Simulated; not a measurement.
# What HF and r²SCAN cost for CH2BrF

CH2BrF (SMILES F[CH-][BrH+]) has 5 atoms, and is taken here as neutral and with spin multiplicity 1. A run at the r²SCAN-D4/def2-SVP level (70 basis functions) finished in 1.6 s, on 2 threads of an Intel Xeon at 2.5 GHz (Skylake/Cascade Lake). Every run below took under ten seconds.

Neighbour distances: C–Br 2.06 Å, C–F 1.36 Å, Br–H 1.42 Å, C–H 1.11 Å. Single points, run with an electronic-structure code. Each one ran with 2 threads of an Intel Xeon at 2.5 GHz (Skylake/Cascade Lake).
- r²SCAN-D4 (def2-SVP, 70 functions; no search from other starts): 1.6 s; energy −2712.64665 hartree
- HF (STO-3G, 30 functions): 0.29 s; energy −2681.07501 hartree

No ratio is drawn from the two times, since the runs differ in settings.

The r²SCAN-D4/def2-SVP run was launched with `dft run input.yaml --threads 2 --pin off --max-ram 4350MiB --events-out events.jsonl --progress --plain --runs-dir runs`.

Times are wall-clock times, each measured once on a shared host, where other jobs can slow it. The program was a development build of December 2026, and later builds may differ in speed. Unless noted, its times include a search for a lower state from other starts. The results hold for the settings shown, and need not be converged.
